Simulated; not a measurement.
# What PBE and CCSD(T) cost for AsTe4

AsTe4 has 5 atoms, and is taken here with a charge of +1 and with spin multiplicity 1. A run at the CCSD(T)/def2-SVP level (136 basis functions) took 52 s, on 4 threads of an Arm Neoverse V2, building on an earlier run.

Neighbour distances: Te–Te 2.76 to 2.82 Å, As–Te 2.65 to 2.70 Å. Single points, run with an electronic-structure code. Settings: no search from other starts. Each one ran with 4 threads of an Arm Neoverse V2.

| Method | Basis | Energy (hartree) | Correlation energy (hartree) | HOMO–LUMO gap (eV) | Wall time | Notes |
| --- | --- | --- | --- | --- | --- | --- |
| PBE-D4 | def2-TZVP (248 functions) | −3307.53812 | – | 0.95 | 4.2 s | core potential; started from an earlier run; also forces |
| r²SCAN-D4 | def2-TZVP (248 functions) | −3308.27523 | – | 1.12 | 8.0 s | core potential; started from an earlier run |
| HF | STO-3G (126 functions) | −28397.79928 | – | 7.65 | 2.8 s |  |
| BHLYP-D4 | def2-TZVP (248 functions) | −3307.61850 | – | 3.79 | 13 s | core potential; started from an earlier run |
| HSE06-D4 | def2-TZVP (248 functions) | −3307.64299 | – | 1.62 | 8.5 s | core potential; started from an earlier run |
| PBE0-D4 | def2-TZVP (248 functions) | −3307.64545 | – | 2.34 | 9.5 s | core potential; started from an earlier run |
| MP2 | def2-TZVP (248 functions) | −3304.15988 | −2.09276 | – | 11 s | 25 frozen orbitals; core potential; started from an earlier run |
| RPA@PBE | def2-TZVP (248 functions) | −3304.64021 | −2.66679 | – | 14 s | 25 frozen orbitals; core potential; started from an earlier run |
| CCSD(T) | def2-SVP (136 functions) | −3302.48306 | −0.74906 | – | 52 s | 25 frozen orbitals; core potential; started from an earlier run |

No ratio to PBE-D4/def2-TZVP is drawn for the higher levels, since the runs differ in settings.

The CCSD(T)/def2-SVP run was launched with `dft run in.yaml --threads 4 --pin off --events-out ev --progress --plain --max-ram 4787MiB`.

Each time is the wall time of a single run on a host shared with other jobs, which makes it rough. The program was a development build of December 2026, and later builds may differ in speed. Results belong to these settings; their convergence is not shown here.
